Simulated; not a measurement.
# TaSi70N96 at 3 levels of theory: results, times and hardware

The system is a supercell of composition TaSi70N96 with a charge of −3 per cell. A run at the HSE06 level (167 atoms, 1×1×1 k mesh) took 5.0 min, on 8 threads of an Intel Xeon Platinum 8488C (Sapphire Rapids). Every run below took under ten minutes.

Cell: 167 atoms, edges of 13.273, 13.273 and 11.705 Å, angles of 90°, 90° and 120°, 10.69 Å³ per atom. Single points with forces, computed with an electronic-structure code. Settings: no spin polarisation. Each run used 8 threads of an Intel Xeon Platinum 8488C (Sapphire Rapids).
- PBE (plane waves to 420 eV with PAW (an earlier set); 1×1×1 shifted mesh): 33 s; gap 2.72 eV, largest force 0.068 eV/Å
- r²SCAN (plane waves to 500 eV with PAW (an earlier set); 1×1×1 mesh): 24 s; gap 3.03 eV, largest force 0.454 eV/Å
- HSE06 (plane waves to 420 eV with PAW (an earlier set); 1×1×1 mesh): 5.0 min; gap 3.99 eV, largest force 0.588 eV/Å

No ratio to PBE is drawn for r²SCAN or HSE06, since the runs differ in settings.

The HSE06 run was launched with `dft run input.yaml --threads 8 --pin off --max-ram 19783MiB --backend cpu --events-out ev --progress --plain --runs-dir out`.

Each time is the wall time of a single run on a shared host, where other jobs can slow it. The times of the program are those of a development build of December 2026. Gaps lie between the cell's highest filled and lowest empty level on the k mesh. The results hold for the settings shown, and need not be converged.
